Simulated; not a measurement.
How long does r²SCAN take for Mg3MoN4?

The system is a crystal of composition Mg3MoN4. A run at the r²SCAN level (16 atoms, 4×5×6 k mesh) finished in 2.7 min, on 1 thread of an Arm Neoverse V2. Every run below took under five minutes.

Cell: 16 atoms, space group Pmn2_1, edges of 6.727, 5.815 and 5.235 Å, angles of 90°, 12.80 Å³ per atom. Single points with forces, stress, populations, fields on a grid and field gradients, run with an electronic-structure code. Settings: a 4×5×6 k mesh; no spin polarisation. Each one ran with 1 thread of an Arm Neoverse V2.

Method  Basis        Gap (eV)  Pressure (GPa)  Largest force (eV/Å)  Wall time
PBE     PAW, 420 eV  3.12      3.0             0.221                 82 s
r²SCAN  PAW, 500 eV  3.47      −0.1            0.048                 2.7 min

No ratio is drawn from the two times, since the runs differ in settings.

The r²SCAN run was launched with:
    dft run input.yaml --threads 1 --pin off --max-ram 2560MiB --backend cpu --events-out ev --progress --plain --runs-dir out

Times are wall-clock times, each measured once on a shared host, where other jobs can slow it. The program was a development build of December 2026, and later builds may differ in speed. Gaps are read on the k mesh, which can miss the band edges. The results hold for the settings shown, and need not be converged.
